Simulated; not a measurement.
# Timings for Si3H4BrF: r²SCAN, CCSD(T) and more

Si3H4BrF (SMILES F[SiH]([SiH3])[Si]Br) has 9 atoms, and is taken here as neutral and with spin multiplicity 1. A run at the CCSD(T)/def2-SVP level (120 basis functions) needed 18 s, on 2 threads of an Intel Xeon Platinum 8375C (Ice Lake). Every run below took under a minute.

Neighbour distances: Si–Br 2.27 Å, Si–Si 2.36 to 2.40 Å, Si–F 1.64 Å, Si–H 1.49 to 1.50 Å. Single points, run with an electronic-structure code. Each run used 2 threads of an Intel Xeon Platinum 8375C (Ice Lake).

| Method | Basis | Energy (hartree) | Correlation energy (hartree) | HOMO–LUMO gap (eV) | Dipole (D) | Wall time | Notes |
| --- | --- | --- | --- | --- | --- | --- | --- |
| PBE0 | def2-SVPD (168 functions) | −3543.52225 | – | 3.13 | 0.69 | 7.2 s | also forces |
| MP2 | def2-TZVPP (261 functions) | −3541.97739 | −0.86474 | – | – | 15 s | 25 frozen orbitals |
| CCSD(T) | def2-SVP (120 functions) | −3541.11390 | −0.75851 | – | – | 18 s | 25 frozen orbitals |

No ratio to PBE0/def2-SVPD is drawn for MP2/def2-TZVPP or CCSD(T)/def2-SVP, since the runs differ in settings.

Another geometry was used too. Neighbour distances: Si–Br 2.32 Å, Si–Si 2.32 to 2.33 Å, Si–F 1.64 Å, Si–H 1.47 to 1.48 Å. Single point, run with an electronic-structure code. Settings: def2-SVP (120 functions); no search from other starts. r²SCAN-D4 took 2.3 s on 2 threads of an Intel Xeon Platinum 8375C (Ice Lake). Result: energy −3544.11850 hartree, HOMO–LUMO gap 1.58 eV.

The CCSD(T)/def2-SVP run was launched with `dft run input.yaml --threads 2 --pin off --max-ram 4350MiB --events-out events.jsonl --progress --plain --runs-dir runs`.

Times are wall-clock times, each measured once on a host shared with other jobs, which makes it rough. The times of the program are those of a development build of December 2026. Unless noted, its times include a search for a lower state from other starts. Results belong to these settings; their convergence is not shown here.
